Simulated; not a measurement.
# ZnSiPH2: results and run times by method

ZnSiPH2 has 5 atoms, and is taken here with a charge of +1 and with spin multiplicity 3, which need not be its ground state. A run at the r²SCAN-D4/def2-SVP level (77 basis functions) needed 11 s, on 1 thread of an AMD EPYC (Zen 3). Every run below took under a minute.

Neighbour distances: Zn–Si 2.65 Å, Si–P 2.28 Å, P–H 1.41 Å. Single points, computed with an electronic-structure code. Settings: unrestricted. Hardware for each run: 1 thread of an AMD EPYC (Zen 3).
- r²SCAN-D4 (def2-SVP, 77 functions; no search from other starts): 11 s; energy −2410.56170 hartree
- HF (STO-3G, 38 functions): 54 s; energy −2380.93275 hartree

No ratio is drawn from the two times, since the runs differ in settings. ⟨S²⟩ of the unrestricted determinant reaches 3.07, against 2.00 for a pure spin state.

The r²SCAN-D4/def2-SVP run was launched with `dft run input.yaml --threads 1 --pin off --max-ram 2610MiB --events-out events.jsonl --progress --plain --runs-dir runs`.

Times are wall-clock times, each measured once on a shared host, where other jobs can slow it. The times of the program are those of a development build of December 2026. Unless noted, its times include a search for a lower state from other starts. Results belong to these settings; their convergence is not shown here.
